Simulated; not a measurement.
# What PBE and HSE06 cost for Al16BO24

The system is a supercell of composition Al16BO24. A run at the HSE06 level (41 atoms, 1×1×1 shifted k mesh) needed 67 s, on one NVIDIA H100 GPU and 2 threads of an AMD EPYC 7R13 (Zen 3), building on an earlier run. Every run below took under five minutes.

Cell: 41 atoms, edges of 5.181, 10.361 and 10.361 Å, angles of 55.3°, 8.54 Å³ per atom. Single points with forces, computed with an electronic-structure code. Settings: a 1×1×1 shifted k mesh; spin-polarised; total moment held. Hardware for each run: one NVIDIA H100 GPU and 2 threads of an AMD EPYC 7R13 (Zen 3).

| Method | Basis | Gap (eV) | Largest force (eV/Å) | Net moment (μB) | Wall time | Notes |
| --- | --- | --- | --- | --- | --- | --- |
| LDA | PAW (an earlier set), 420 eV | 0.83 | 0.375 | 1.00 | 22 s |  |
| PBE | PAW (an earlier set), 550 eV | 1.24 | 0.026 | 1.00 | 20 s |  |
| r²SCAN | PAW (an earlier set), 500 eV | 2.06 | 0.240 | 1.00 | 13 s |  |
| HSE06 | PAW (an earlier set), 420 eV | 2.72 | 0.378 | 1.00 | 67 s | started from an earlier run; also populations, field gradients and analysis of states |

No ratio to PBE is drawn for r²SCAN or HSE06, since the runs differ in settings. The gap is 1.89 eV wider with HSE06 than with LDA.

Times are wall-clock times, each measured once on a host shared with other jobs, which makes it rough. Other jobs may have used the GPU too. The program was a development build of December 2026, and later builds may differ in speed. With spin, its times can include a search for a lower state. Gaps lie between the cell's highest filled and lowest empty level on the k mesh. The 1×1×1 mesh is coarse, and a denser one would cost more. The results hold for the settings shown, and need not be converged.
